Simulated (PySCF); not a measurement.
# What PBE and PBE0 cost for C6H18Si4

C6H18Si4 (SMILES C=CC[SiH]1[SiH2][SiH2][SiH]1CCC) has 28 atoms, and is taken here as neutral and with spin multiplicity 1. An NMR calculation at the PBE0/pcSseg-1 level (288 basis functions) finished in 2.3 min in PySCF, on 1 thread of an Intel Xeon Platinum 8375C (Ice Lake).

Neighbour distances include: Si–Si 2.36 to 2.37 Å, Si–C 1.90 to 1.91 Å, C–C 1.34 to 1.53 Å, Si–H 1.50 Å. NMR calculations, computed with PySCF 2.14.0 (with in-house routines). Settings: pcSseg-1 (288 functions); density fitting. Each one ran with 1 thread of an Intel Xeon Platinum 8375C (Ice Lake).

| Method | Mean C shielding (ppm) | Mean H shielding (ppm) | HOMO–LUMO gap (eV) | Wall time | Notes |
| --- | --- | --- | --- | --- | --- |
| PBE | 121.8 | 28.23 | 4.28 | 2.9 min |  |
| PBE0 | 126.9 | 28.40 | 6.07 | 2.3 min | also field gradients |

No ratio is drawn from the two times, since the runs differ in settings.

Times are wall-clock times, each measured once on a shared host, where other jobs can slow it. Results belong to these settings; their convergence is not shown here.
